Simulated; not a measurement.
# How long does CCSD(T) take for C6H7BS?

C6H7BS (SMILES Bc1ccc(C=C)s1) has 15 atoms, and is taken here as neutral and with spin multiplicity 1. A run at the CCSD(T)/def2-SVP level (151 basis functions) needed 1.9 min, on 2 threads of an Intel Xeon at 2.5 GHz (Skylake/Cascade Lake). Every run below took under five minutes.

Neighbour distances include: C–S 1.73 to 1.75 Å, C–C 1.34 to 1.45 Å, B–C 1.52 Å, C–H 1.09 to 1.10 Å. Single points, run with an electronic-structure code. Each one ran with 2 threads of an Intel Xeon at 2.5 GHz (Skylake/Cascade Lake).

| Method | Basis | Energy (hartree) | Correlation energy (hartree) | HOMO–LUMO gap (eV) | Dipole (D) | Wall time | Notes |
| --- | --- | --- | --- | --- | --- | --- | --- |
| PBE0 | def2-SVPD (223 functions) | −655.10385 | – | 4.36 | 2.47 | 28 s | also forces |
| MP2 | def2-TZVPP (357 functions) | −654.78878 | −1.22749 | – | – | 73 s | 12 frozen orbitals |
| CCSD(T) | def2-SVP (151 functions) | −654.24860 | −1.10688 | – | – | 1.9 min | 12 frozen orbitals |

No ratio to PBE0/def2-SVPD is drawn for MP2/def2-TZVPP or CCSD(T)/def2-SVP, since the runs differ in settings.

Another geometry was used too. Neighbour distances include: C–S 1.73 to 1.75 Å, C–C 1.33 to 1.44 Å, B–C 1.52 Å, C–H 1.08 Å. Single point, run with an electronic-structure code. Settings: def2-SVP (151 functions); no search from other starts. r²SCAN-D4 took 7.8 s on 2 threads of an Intel Xeon at 2.5 GHz (Skylake/Cascade Lake). Result: energy −655.35889 hartree, HOMO–LUMO gap 3.11 eV.

The CCSD(T)/def2-SVP run was launched with `dft run input.yaml --threads 2 --pin off --max-ram 5220MiB --events-out events.jsonl --progress --plain --runs-dir runs`.

Each time is the wall time of a single run on a host shared with other jobs, which makes it rough. The program was a development build of December 2026, and later builds may differ in speed. Unless noted, its times include a search for a lower state from other starts. Results belong to these settings; their convergence is not shown here.
